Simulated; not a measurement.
The cost of calculations on CH3OS

CH3OS (SMILES C#[S+].O) has 6 atoms, and is taken here with a charge of +1 and with spin multiplicity 1. A run at the r²SCAN-D4/def2-SVP level (61 basis functions) finished in 1.2 s, on 1 thread of an Arm Neoverse V2. Every run below took under ten seconds.

Neighbour distances: C–S 1.48 Å, O–H 0.96 Å, C–H 1.07 Å. No bond of normal length joins CHS and H2O, which come within 2.32 Å. Single points, run with an electronic-structure code. Each run used 1 thread of an Arm Neoverse V2.

Method     Basis                    Energy (hartree)  Wall time  Notes
r²SCAN-D4  def2-SVP (61 functions)  −512.66164        1.2 s      no search from other starts
HF         STO-3G (22 functions)    −505.83786        0.10 s

No cost ratio is given, since the runs differ in settings.

The r²SCAN-D4/def2-SVP run was launched with:
    dft run input.yaml --threads 1 --pin off --max-ram 2610MiB --events-out events.jsonl --progress --plain --runs-dir runs

Each time is the wall time of a single run on a host shared with other jobs, which makes it rough. The times of the program are those of a development build of December 2026. Unless noted, its times include a search for a lower state from other starts. The results hold for the settings shown, and need not be converged.
